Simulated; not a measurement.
Al14N14H34: results and run times by method

Al14N14H34 has 62 atoms, and is taken here as neutral and with spin multiplicity 1. A run at the PBE0-D4/def2-SVP level (618 basis functions) took 14 s, on one NVIDIA H100 GPU and 2 threads of an AMD EPYC 7R13 (Zen 3), building on an earlier run.

Neighbour distances: Al–Al 2.96 to 3.01 Å, Al–N 1.89 to 2.00 Å, Al–H 1.60 to 1.64 Å, N–H 1.03 to 1.04 Å. Single points, computed with an electronic-structure code. Settings: def2-SVP (618 functions); no search from other starts; density fitting; started from an earlier run. Each run used one NVIDIA H100 GPU and 2 threads of an AMD EPYC 7R13 (Zen 3).

Method     Energy (hartree)  HOMO–LUMO gap (eV)  Dipole (D)  Wall time  Notes
PBE-D4     −4178.06828       5.19                3.26        8.0 s      also forces
r²SCAN-D4  −4180.17942       5.93                –           7.0 s
PBE0-D4    −4178.50833       7.28                3.37        14 s       also forces

No ratio to PBE-D4 is drawn for r²SCAN-D4 or PBE0-D4, because of different settings or a start from an earlier run.

The PBE0-D4 run was launched with:
    dft run in.yaml --threads 2 --pin off --events-out ev --progress --plain --max-ram 22528MiB --backend cuda --devices 0, --max-vram 18GiB

Times are wall-clock times, each measured once on a host shared with other jobs, which makes it rough. Other jobs may have used the GPU too. The times of the program are those of a development build of December 2026. The results hold for the settings shown, and need not be converged.
